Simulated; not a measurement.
# Timings for Sb2Te: PBE, RPA@PBE and more

Sb2Te has 3 atoms, and is taken here as neutral and with spin multiplicity 3, which need not be its ground state. A run at the RPA@PBE/def2-TZVP level (150 basis functions) took 6.5 s, on 4 threads of an Arm Neoverse V1, building on an earlier run.

Neighbour distances: Sb–Te 2.76 Å, Sb–Sb 2.84 Å. Single points, computed with an electronic-structure code. Settings: def2-TZVP (150 functions); unrestricted; no search from other starts; core potential; started from an earlier run. Each run used 4 threads of an Arm Neoverse V1.

| Method | Energy (hartree) | Correlation energy (hartree) | Wall time | Notes |
| --- | --- | --- | --- | --- |
| PBE-D4 | −748.60364 | – | 2.8 s |  |
| revPBE-D4 | −748.75792 | – | 2.9 s |  |
| r²SCAN-D4 | −748.90196 | – | 6.5 s |  |
| HF | −745.60782 | – | 3.5 s |  |
| CAM-B3LYP-D4 | −748.56984 | – | 5.0 s |  |
| PBE0-D4 | −748.63670 | – | 4.3 s |  |
| r²SCANh-D4 | −748.86576 | – | 7.5 s |  |
| MP2 | −746.71289 | −1.10507 | 4.4 s | 12 frozen orbitals |
| RPA@PBE | −747.00062 | −1.43783 | 6.5 s | 12 frozen orbitals |

No ratio to PBE-D4 is drawn for the higher levels, because of a start from an earlier run.

The RPA@PBE run was launched with `dft run in.yaml --threads 4 --pin off --events-out ev --progress --plain --max-ram 3916MiB`.

Each time is the wall time of a single run on a host shared with other jobs, which makes it rough. The times of the program are those of a development build of December 2026. The results hold for the settings shown, and need not be converged.
